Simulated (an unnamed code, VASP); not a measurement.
# Timings for Cs8Sn8SbI23: HSE06

The system is a supercell of composition Cs8Sn8SbI23 with a charge of −2 per cell. A run at the HSE06 level (40 atoms, 1×1×1 shifted k mesh) needed 28 s in the unnamed code, on one NVIDIA GB200 GPU and 8 threads of an Arm Neoverse V2.

Cell: 40 atoms, edges of 12.314 Å, angles of 90°, 46.69 Å³ per atom. Single point with forces, populations and analysis of states, computed with the unnamed code. Settings: plane waves to 420 eV with PAW; a 1×1×1 shifted k mesh; no spin polarisation; symmetry off. HSE06 took 28 s on one NVIDIA GB200 GPU and 8 threads of an Arm Neoverse V2. Result: largest force 0.115 eV/Å.

At one k point in this cell, the results of HSE06 may be off.

The cell is the same as above. Single point with forces and stress, computed with VASP 6.6.1. Settings: plane waves to 520 eV with PAW (Cs_sv, I, Sb, Sn_d); a 1×1×1 shifted k mesh; no spin polarisation; symmetry off; PBEsol. Result: largest force 0.054 eV/Å.

The HSE06 run was launched with `dft run in.yaml --threads 8 --pin off --max-ram 118750MiB --runs-dir r --events-out ev --progress --plain --backend cuda --devices 0, --max-vram 170GiB`.

Times are wall-clock times, each measured once on a shared host, where other jobs can slow it. Other jobs may have used the GPU too. The unnamed code was a development build of December 2026, and later builds may differ in speed. The results hold for the settings shown, and need not be converged.
